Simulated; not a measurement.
# C5H9FSi: results and run times by method

C5H9FSi (SMILES FC1C=C([SiH3])CC1) has 16 atoms, and is taken here as neutral and with spin multiplicity 1. A run at the CCSD(T)/def2-SVP level (147 basis functions) finished in 29 s, on 4 threads of an Arm Neoverse V2. Every run below took under a minute.

Neighbour distances include: Si–C 1.88 Å, C–F 1.39 Å, C–C 1.35 to 1.55 Å, Si–H 1.49 Å. Single points, computed with an electronic-structure code. Each one ran with 4 threads of an Arm Neoverse V2.

| Method | Basis | Energy (hartree) | Correlation energy (hartree) | Wall time | Notes |
| --- | --- | --- | --- | --- | --- |
| MP2 | def2-TZVPP (354 functions) | −584.24765 | −1.19223 | 11 s | 11 frozen orbitals |
| CCSD(T) | def2-SVP (147 functions) | −583.67726 | −1.06106 | 29 s | 11 frozen orbitals |

No cost ratio is given, since the runs differ in settings.

Another geometry was used too. Neighbour distances include: Si–C 1.88 Å, C–F 1.39 Å, C–C 1.33 to 1.54 Å, Si–H 1.46 to 1.47 Å. Single point, run with an electronic-structure code. Settings: def2-SVP (147 functions); no search from other starts. r²SCAN-D4 took 2.0 s on 4 threads of an Arm Neoverse V2. Result: energy −584.75489 hartree.

The CCSD(T)/def2-SVP run was launched with `dft run input.yaml --threads 4 --pin off --max-ram 7830MiB --events-out events.jsonl --progress --plain --runs-dir runs`.

Each time is the wall time of a single run on a host shared with other jobs, which makes it rough. The program was a development build of December 2026, and later builds may differ in speed. Unless noted, its times include a search for a lower state from other starts. Results belong to these settings; their convergence is not shown here.
